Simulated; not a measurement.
Timings for GeNO2: HF and r²SCAN

GeNO2 (SMILES [O-][Ge]1=[N][O]1) has 4 atoms, and is taken here with a charge of −1 and with spin multiplicity 1. A run at the r²SCAN-D4/def2-SVPD level (104 basis functions) finished in 1.5 s, on 1 thread of an Intel Xeon 6975P-C (Granite Rapids). Every run below took under ten seconds.

Neighbour distances: Ge–O 1.61 to 1.79 Å, Ge–N 1.70 Å, N–O 1.59 Å. Single points, computed with an electronic-structure code. Hardware for each run: 1 thread of an Intel Xeon 6975P-C (Granite Rapids).

Method     Basis                      Energy (hartree)  HOMO–LUMO gap (eV)  Wall time  Notes
r²SCAN-D4  def2-SVPD (104 functions)  −2281.60056       1.72                1.5 s      no search from other starts
HF         STO-3G (33 functions)      −2252.84609       –                   0.22 s

No cost ratio is given, since the runs differ in settings. The highest filled level lies above zero in at least one run, where the extra charge is then held only by the finite basis.

The r²SCAN-D4/def2-SVPD run was launched with:
    dft run input.yaml --threads 1 --pin off --max-ram 2610MiB --events-out events.jsonl --progress --plain --runs-dir runs

Each time is the wall time of a single run on a host shared with other jobs, which makes it rough. The times of the program are those of a development build of December 2026. Unless noted, its times include a search for a lower state from other starts. Results belong to these settings; their convergence is not shown here.
